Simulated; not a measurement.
# What r²SCAN and CCSD(T) cost for C2H10GeSn

C2H10GeSn (SMILES C[CH2][GeH2][SnH3]) has 14 atoms, and is taken here as neutral and with spin multiplicity 1. A run at the CCSD(T)/def2-SVP level (136 basis functions) took 1.8 min, on 2 threads of an Intel Xeon at 2.5 GHz (Skylake/Cascade Lake). Every run below took under five minutes.

Neighbour distances include: Sn–Ge 2.65 Å, Ge–C 2.00 Å, C–C 1.54 Å, Sn–H 1.74 Å. Single points, run with an electronic-structure code. Settings: core potential. Hardware for each run: 2 threads of an Intel Xeon at 2.5 GHz (Skylake/Cascade Lake).

| Method | Basis | Energy (hartree) | Correlation energy (hartree) | Wall time | Notes |
| --- | --- | --- | --- | --- | --- |
| MP2 | def2-TZVPP (300 functions) | −2371.25015 | −0.96018 | 48 s | 15 frozen orbitals |
| CCSD(T) | def2-SVP (136 functions) | −2370.66112 | −0.73043 | 1.8 min | 15 frozen orbitals |

No ratio is drawn from the two times, since the runs differ in settings.

Another geometry was used too. Neighbour distances include: Sn–Ge 2.57 Å, Ge–C 1.98 Å, C–C 1.52 Å, Sn–H 1.67 Å. Single point, run with an electronic-structure code. Settings: def2-SVP (136 functions); no search from other starts; core potential. r²SCAN-D4 took 4.5 s on 2 threads of an Intel Xeon at 2.5 GHz (Skylake/Cascade Lake). Result: energy −2373.20662 hartree.

The CCSD(T)/def2-SVP run was launched with `dft run input.yaml --threads 2 --pin off --max-ram 4350MiB --events-out events.jsonl --progress --plain --runs-dir runs`.

Times are wall-clock times, each measured once on a host shared with other jobs, which makes it rough. The program was a development build of December 2026, and later builds may differ in speed. Unless noted, its times include a search for a lower state from other starts. The results hold for the settings shown, and need not be converged.
